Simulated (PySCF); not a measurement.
# What PW91 and PBE0 cost for C5H5FSe

C5H5FSe (SMILES C#CC1(F)CC[Se]1) has 12 atoms, and is taken here as neutral and with spin multiplicity 1. An NMR calculation at the PBE0/pcSseg-1 level (168 basis functions) took 36 s in PySCF, on 1 thread of an Intel Xeon Platinum 8175M (Skylake). Every run below took under five minutes.

Neighbour distances: C–Se 1.99 to 2.04 Å, C–F 1.37 Å, C–C 1.20 to 1.53 Å, C–H 1.05 to 1.09 Å. NMR calculations, computed with PySCF 2.14.0 (with in-house routines). Settings: density fitting. Each one ran with 1 thread of an Intel Xeon Platinum 8175M (Skylake).
- PW91 (aug-pcSseg-1, 251 functions): 1.8 min; mean C shielding 109.5 ppm, mean H shielding 28.20 ppm, HOMO–LUMO gap 3.14 eV
- PBE0 (pcSseg-1, 168 functions; also field gradients): 36 s; mean C shielding 117.5 ppm, mean H shielding 28.41 ppm, HOMO–LUMO gap 5.31 eV

No ratio is drawn from the two times, since the runs differ in settings.

Each time is the wall time of a single run on a shared host, where other jobs can slow it. Results belong to these settings; their convergence is not shown here.
